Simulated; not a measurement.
# How long does PBE0 take for B2H5F?

B2H5F has 8 atoms, and is taken here as neutral and with spin multiplicity 3, which need not be its ground state. A run at the PBE0-D4/def2-TZVP level (123 basis functions) needed 1.2 s, on 4 threads of an Arm Neoverse V2. Every run below took under ten seconds.

Neighbour distances: B–F 1.35 Å, B–B 1.77 Å, B–H 1.20 to 1.37 Å. Single points, run with an electronic-structure code. Settings: def2-TZVP (123 functions); unrestricted; no search from other starts. Each one ran with 4 threads of an Arm Neoverse V2.
- PBE-D4 (started from an earlier run): 1.4 s; energy −152.21234 hartree
- r²SCAN-D4 (started from an earlier run): 2.3 s; energy −152.31535 hartree
- PBE0-D4: 1.2 s; energy −152.21207 hartree

No ratio to PBE-D4 is drawn for r²SCAN-D4 or PBE0-D4, because of different settings or a start from an earlier run.

The PBE0-D4 run was launched with `dft run in.yaml --threads 4 --pin off --events-out ev --progress --plain --max-ram 3916MiB`.

Times are wall-clock times, each measured once on a shared host, where other jobs can slow it. The program was a development build of December 2026, and later builds may differ in speed. The results hold for the settings shown, and need not be converged.
